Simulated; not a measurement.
# The cost of calculations on CH5NOSTe

CH5NOSTe (SMILES NC(O)(S)[TeH]) has 10 atoms, and is taken here as neutral and with spin multiplicity 1. A run at the CCSD(T)/def2-TZVPP level (255 basis functions) took 6.2 min, on 4 threads of an Arm Neoverse V1. Every run below took under ten minutes.

Neighbour distances include: C–Te 2.22 Å, C–S 1.83 Å, C–O 1.38 Å, C–N 1.42 Å. Single points, computed with an electronic-structure code. Settings: core potential. Each one ran with 4 threads of an Arm Neoverse V1.

| Method | Basis | Energy (hartree) | Correlation energy (hartree) | HOMO–LUMO gap (eV) | Dipole (D) | Wall time | Notes |
| --- | --- | --- | --- | --- | --- | --- | --- |
| LDA | def2-TZVPP (255 functions) | −834.27308 | – | 3.19 | – | 1.6 s |  |
| revPBE-D4 | def2-TZVPP (255 functions) | −837.32507 | – | 3.27 | – | 2.6 s |  |
| B97M-V | def2-TZVPP (255 functions) | −837.22884 | – | 3.68 | – | 12 s |  |
| r²SCAN-D4 | def2-TZVPP (255 functions) | −837.36466 | – | 3.64 | 2.84 | 6.5 s | also forces |
| CAM-B3LYP-D4 | def2-TZVPP (255 functions) | −837.31621 | – | 7.40 | – | 4.9 s |  |
| HSE06-D4 | def2-TZVPP (255 functions) | −837.04736 | – | 4.37 | – | 4.5 s |  |
| PBE0-D4 | def2-TZVPP (255 functions) | −837.06520 | – | 5.13 | – | 4.2 s |  |
| PBE-QIDH | def2-TZVPP (255 functions) | −836.78309 | – | – | – | 8.5 s | 12 frozen orbitals |
| MP2 | def2-QZVPP (473 functions) | −836.19427 | −1.49965 | – | – | 30 s | 12 frozen orbitals |
| RPA@PBE | def2-TZVPP (255 functions) | −836.48990 | −1.88119 | – | – | 8.0 s | 12 frozen orbitals |
| CCSD(T) | def2-TZVPP (255 functions) | −836.00364 | −1.33020 | – | – | 6.2 min | 12 frozen orbitals |

With matching settings and hardware, PBE-QIDH/def2-TZVPP took about 5.3 times as long as LDA/def2-TZVPP, RPA@PBE/def2-TZVPP about 5.0 times and CCSD(T)/def2-TZVPP about 230 times. No ratio to LDA/def2-TZVPP is drawn for r²SCAN-D4/def2-TZVPP or MP2/def2-QZVPP, since the runs differ in settings.

The CCSD(T)/def2-TZVPP run was launched with `dft run in.yaml --threads 4 --pin off --events-out ev --progress --plain --max-ram 10444MiB`.

Times are wall-clock times, each measured once on a shared host, where other jobs can slow it. The times of the program are those of a development build of December 2026. Unless noted, its times include a search for a lower state from other starts. Results belong to these settings; their convergence is not shown here.
